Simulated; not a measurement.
# Li4H3: results and run times by method

Li4H3 has 7 atoms, and is taken here with a charge of +1 and with spin multiplicity 1. A run at the CCSD(T)/def2-TZVPP level (118 basis functions) finished in 1.8 s, on 4 threads of an Arm Neoverse V2, building on an earlier run. Every run below took under ten seconds.

Neighbour distances: Li–Li 2.49 to 2.73 Å, Li–H 1.82 to 1.83 Å. Single points, computed with an electronic-structure code. Each run used 4 threads of an Arm Neoverse V2.
- PBE-D4 (def2-TZVP, 74 functions; no search from other starts; started from an earlier run): 0.35 s; energy −31.61126 hartree, HOMO–LUMO gap 3.60 eV
- r²SCAN-D4 (def2-TZVP, 74 functions; no search from other starts; started from an earlier run): 0.70 s; energy −31.69229 hartree, HOMO–LUMO gap 4.29 eV
- PBE0-D4 (def2-TZVP, 74 functions): 0.40 s; energy −31.63422 hartree, HOMO–LUMO gap 5.41 eV
- CCSD(T) (def2-TZVPP, 118 functions; no frozen orbitals; no search from other starts; started from an earlier run): 1.8 s; energy −31.65686 hartree, correlation energy −0.25494 hartree

No ratio to PBE-D4/def2-TZVP is drawn for r²SCAN-D4/def2-TZVP, PBE0-D4/def2-TZVP or CCSD(T)/def2-TZVPP, because of different settings or a start from an earlier run.

The CCSD(T)/def2-TZVPP run was launched with `dft run in.yaml --threads 4 --pin off --events-out ev --progress --plain --max-ram 3916MiB`.

Each time is the wall time of a single run on a shared host, where other jobs can slow it. The times of the program are those of a development build of December 2026. Unless noted, its times include a search for a lower state from other starts. Results belong to these settings; their convergence is not shown here.
